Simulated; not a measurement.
# What HF and r²SCAN cost for SiNHO

SiNHO (SMILES N1=[SiH]O1) has 4 atoms, and is taken here as neutral and with spin multiplicity 1. A run at the r²SCAN-D4/def2-SVP level (51 basis functions) needed 1.8 s, on 1 thread of an Intel Xeon at 2.5 GHz (Skylake/Cascade Lake).

Neighbour distances: Si–O 1.60 Å, Si–N 1.61 Å, N–O 1.67 Å, Si–H 1.43 Å. Single points, run with an electronic-structure code. Each one ran with 1 thread of an Intel Xeon at 2.5 GHz (Skylake/Cascade Lake).
- r²SCAN-D4 (def2-SVP, 51 functions; no search from other starts): 1.8 s; energy −419.60021 hartree
- HF (STO-3G, 20 functions): 0.29 s; energy −413.53225 hartree

No cost ratio is given, since the runs differ in settings.

The r²SCAN-D4/def2-SVP run was launched with `dft run input.yaml --threads 1 --pin off --max-ram 2610MiB --events-out events.jsonl --progress --plain --runs-dir runs`.

Each time is the wall time of a single run on a shared host, where other jobs can slow it. The program was a development build of December 2026, and later builds may differ in speed. Unless noted, its times include a search for a lower state from other starts. Results belong to these settings; their convergence is not shown here.
